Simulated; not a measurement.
# C4H4FN3 at 3 levels of theory: results, times and hardware

C4H4FN3 (SMILES Cc1nncnc1F) has 12 atoms, and is taken here as neutral and with spin multiplicity 1. A run at the CCSD(T)/def2-SVP level (132 basis functions) took 26 s, on 4 threads of an Arm Neoverse V1. Every run below took under a minute.

Neighbour distances include: C–F 1.34 Å, N–N 1.34 Å, C–N 1.31 to 1.35 Å, C–C 1.42 to 1.50 Å. Single points, computed with an electronic-structure code. Each one ran with 4 threads of an Arm Neoverse V1.
- MP2 (def2-TZVPP, 304 functions; 8 frozen orbitals): 9.0 s; energy −418.16757 hartree, correlation energy −1.47111 hartree
- CCSD(T) (def2-SVP, 132 functions; 8 frozen orbitals): 26 s; energy −417.47456 hartree, correlation energy −1.26592 hartree

No cost ratio is given, since the runs differ in settings.

Another geometry was used too. Neighbour distances include: C–F 1.33 Å, N–N 1.31 Å, C–N 1.31 to 1.34 Å, C–C 1.41 to 1.49 Å. Single point, run with an electronic-structure code. Settings: def2-SVP (132 functions); no search from other starts. r²SCAN-D4 took 1.8 s on 4 threads of an Arm Neoverse V1. Result: energy −418.35761 hartree.

The CCSD(T)/def2-SVP run was launched with `dft run input.yaml --threads 4 --pin off --max-ram 7830MiB --events-out events.jsonl --progress --plain --runs-dir runs`.

Each time is the wall time of a single run on a shared host, where other jobs can slow it. The program was a development build of December 2026, and later builds may differ in speed. Unless noted, its times include a search for a lower state from other starts. The results hold for the settings shown, and need not be converged.
